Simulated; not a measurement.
# Timings for C2B8: PBE, CCSD(T) and more

C2B8 has 10 atoms, and is taken here as neutral and with spin multiplicity 1. A run at the CCSD(T)/def2-SVP level (140 basis functions) finished in 20 s, on 4 threads of an Arm Neoverse V1, building on an earlier run. Every run below took under a minute.

Neighbour distances: B–C 1.38 to 1.64 Å, B–B 1.52 to 1.90 Å. Single points, computed with an electronic-structure code. Settings: no search from other starts; started from an earlier run. Each run used 4 threads of an Arm Neoverse V1.

| Method | Basis | Energy (hartree) | Correlation energy (hartree) | HOMO–LUMO gap (eV) | Dipole (D) | Wall time | Notes |
| --- | --- | --- | --- | --- | --- | --- | --- |
| LDA | def2-TZVP (310 functions) | −271.87502 | – | 1.68 | – | 2.3 s |  |
| PBE-D4 | def2-TZVP (310 functions) | −274.37212 | – | 1.69 | 2.03 | 4.9 s | also forces |
| r²SCAN-D4 | def2-TZVP (310 functions) | −274.59280 | – | 1.92 | – | 7.0 s |  |
| HSE06-D4 | def2-TZVP (310 functions) | −274.37366 | – | 2.63 | – | 6.0 s |  |
| PBE0-D4 | def2-TZVP (310 functions) | −274.39104 | – | 3.38 | – | 7.0 s |  |
| CCSD(T) | def2-SVP (140 functions) | −273.58393 | −0.97623 | – | – | 20 s | 10 frozen orbitals |

No ratio to PBE-D4/def2-TZVP is drawn for the higher levels, since the runs differ in settings.

The CCSD(T)/def2-SVP run was launched with `dft run in.yaml --threads 4 --pin off --events-out ev --progress --plain --max-ram 4787MiB`.

Times are wall-clock times, each measured once on a shared host, where other jobs can slow it. The times of the program are those of a development build of December 2026. Results belong to these settings; their convergence is not shown here.
